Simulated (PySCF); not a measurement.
# Timings for C6H10FN: revPBE and PBE0

C6H10FN (SMILES CN(C)C1=CCC1F) has 18 atoms, and is taken here as neutral and with spin multiplicity 1. An NMR calculation at the PBE0/pcSseg-1 level (186 basis functions) took 27 s in PySCF, on 1 thread of an Arm Neoverse V2.

Neighbour distances: C–F 1.38 Å, C–N 1.36 to 1.44 Å, C–C 1.34 to 1.55 Å, C–H 1.07 to 1.10 Å. NMR calculations, run with PySCF 2.14.0 (with in-house routines). Settings: density fitting. Each run used 1 thread of an Arm Neoverse V2.
- revPBE (6-31G*, 132 functions): 23 s; mean C shielding 123.0 ppm, mean H shielding 29.38 ppm, HOMO–LUMO gap 4.54 eV
- PBE0 (pcSseg-1, 186 functions; also field gradients): 27 s; mean C shielding 110.9 ppm, mean H shielding 28.58 ppm, HOMO–LUMO gap 6.39 eV

No cost ratio is given, since the runs differ in settings.

Times are wall-clock times, each measured once on a host shared with other jobs, which makes it rough. The results hold for the settings shown, and need not be converged.
